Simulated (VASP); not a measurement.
# How long does r²SCAN take for Br?

The system is a crystal of composition Br. A relaxation of cell and atoms at the r²SCAN level (3 atoms, 5×5×5 k mesh) took 2.1 min in VASP, with 1 MPI rank on an Intel Xeon Platinum 8559C (Emerald Rapids). Every run below took under five minutes.

Starting cell: 3 atoms, space group Pm-3m, edges of 4.598 Å, angles of 90°, 32.40 Å³ per atom. Relaxations of cell and atoms, run with VASP 6.6.1. Settings: plane waves to 600 eV with PAW (Br); no spin polarisation.

| Method | k mesh | Relaxed volume (Å³/atom) | Gap (eV) | Wall time | Hardware |
| --- | --- | --- | --- | --- | --- |
| PBE-D3(BJ) | 10×10×10 | 30.02 | none | 3.1 min | 1 MPI rank, Intel Xeon Platinum 8259CL (Cascade Lake) |
| PBEsol | 10×10×10 | 28.85 | none | 2.0 min | 1 MPI rank, Intel Xeon 6975P-C (Granite Rapids) |
| r²SCAN | 5×5×5 | 30.99 | none | 2.1 min | 1 MPI rank, Intel Xeon Platinum 8559C (Emerald Rapids) |

No ratio to PBE-D3(BJ) is drawn for r²SCAN, since the runs differ in hardware and settings. The time of r²SCAN includes a first step with PBE, which took 11 s.

Each step of the r²SCAN run was launched with `mpirun -np 1 vasp_std > vasp.out`.

Times are wall-clock times, each measured once on a host shared with other jobs, which makes it rough. Results belong to these settings; their convergence is not shown here.
